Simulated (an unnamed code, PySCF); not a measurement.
# The cost of calculations on C7H6FN

C7H6FN (SMILES C=Cc1cc(F)ccn1) has 15 atoms, and is taken here as neutral and with spin multiplicity 1. A run at the CCSD(T)/def2-SVP level (156 basis functions) took 3.8 min in the unnamed code, on 2 threads of an AMD EPYC (Zen 3).

Neighbour distances: C–F 1.34 Å, C–N 1.33 to 1.35 Å, C–C 1.34 to 1.47 Å, C–H 1.09 to 1.10 Å. Single points, run with the unnamed code. Hardware for each run: 2 threads of an AMD EPYC (Zen 3).

| Method | Basis | Energy (hartree) | Correlation energy (hartree) | Wall time | Notes |
| --- | --- | --- | --- | --- | --- |
| MP2 | def2-TZVPP (363 functions) | −424.12918 | −1.53572 | 69 s | 9 frozen orbitals |
| CCSD(T) | def2-SVP (156 functions) | −423.45504 | −1.34319 | 3.8 min | 9 frozen orbitals |

No cost ratio is given, since the runs differ in settings.

Another geometry was used too. Neighbour distances: C–F 1.35 Å, C–N 1.32 to 1.33 Å, C–C 1.33 to 1.46 Å, C–H 1.08 Å. Single point, run with PySCF 2.14.0 (with in-house routines). Settings: def2-SVP (156 functions); density fitting; continuum solvent, dichloromethane. B3LYP result: energy −424.61672 hartree, HOMO–LUMO gap 5.27 eV, dipole 0.60 D.

Neighbour distances: C–F 1.35 Å, C–N 1.32 to 1.33 Å, C–C 1.33 to 1.46 Å, C–H 1.08 Å. Single point, computed with the unnamed code. Settings: def2-SVP (156 functions); no search from other starts. r²SCAN-D4 took 12 s on 2 threads of an AMD EPYC (Zen 3). Result: energy −424.38012 hartree, HOMO–LUMO gap 4.12 eV.

The CCSD(T)/def2-SVP run was launched with `dft run input.yaml --threads 2 --pin off --max-ram 5220MiB --events-out events.jsonl --progress --plain --runs-dir runs`.

Times are wall-clock times, each measured once on a host shared with other jobs, which makes it rough. The unnamed code was a development build of December 2026, and later builds may differ in speed. Unless noted, its times include a search for a lower state from other starts. Results belong to these settings; their convergence is not shown here.
